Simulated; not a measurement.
# Si2NH5O2Cl2 at 8 levels of theory: results, times and hardware

Si2NH5O2Cl2 (SMILES O[SiH2]N[Si](O)(Cl)Cl) has 12 atoms, and is taken here as neutral and with spin multiplicity 1. A run at the CCSD(T)/def2-TZVPP level (331 basis functions) finished in 14 s, on one NVIDIA H100 GPU and 2 threads of an AMD EPYC 7R13 (Zen 3).

Neighbour distances include: Si–Cl 2.04 Å, Si–O 1.62 to 1.66 Å, Si–N 1.71 to 1.72 Å, Si–H 1.48 to 1.49 Å. Single points, computed with an electronic-structure code. Hardware for each run: one NVIDIA H100 GPU and 2 threads of an AMD EPYC 7R13 (Zen 3).

| Method | Basis | Energy (hartree) | Correlation energy (hartree) | HOMO–LUMO gap (eV) | Dipole (D) | Wall time | Notes |
| --- | --- | --- | --- | --- | --- | --- | --- |
| PBE-D4 | def2-TZVPP (331 functions) | −1707.12701 | – | 5.95 | 3.73 | 4.7 s | also forces |
| r²SCAN-D4 | def2-TZVPP (331 functions) | −1707.81505 | – | 6.81 | 3.84 | 5.5 s | also forces |
| B3LYP-D4 | def2-TZVPP (331 functions) | −1708.11226 | – | 7.67 | 3.88 | 11 s | also forces |
| PBE0-D4 | def2-TZVPP (331 functions) | −1707.26326 | – | 8.22 | – | 9.5 s |  |
| ωB97X-V | def2-TZVPP (331 functions) | −1707.72744 | – | 12.60 | – | 7.0 s |  |
| B2PLYP | def2-TZVPP (331 functions) | −1707.38845 | – | – | – | 5.5 s | 23 frozen orbitals |
| MP2 | def2-QZVPP (601 functions) | −1705.86089 | −1.41485 | – | – | 7.0 s | 23 frozen orbitals |
| CCSD(T) | def2-TZVPP (331 functions) | −1705.79983 | −1.40818 | – | – | 14 s | 23 frozen orbitals |

No ratio to PBE-D4/def2-TZVPP is drawn for the higher levels, because of different settings or a GPU on a shared host.

The CCSD(T)/def2-TZVPP run was launched with `dft run in.yaml --threads 2 --pin off --events-out ev --progress --plain --max-ram 32768MiB --backend cuda --devices 0, --max-vram 18GiB`.

Each time is the wall time of a single run on a host shared with other jobs, which makes it rough. Other jobs may have used the GPU too. The times of the program are those of a development build of December 2026. Unless noted, its times include a search for a lower state from other starts. The results hold for the settings shown, and need not be converged.
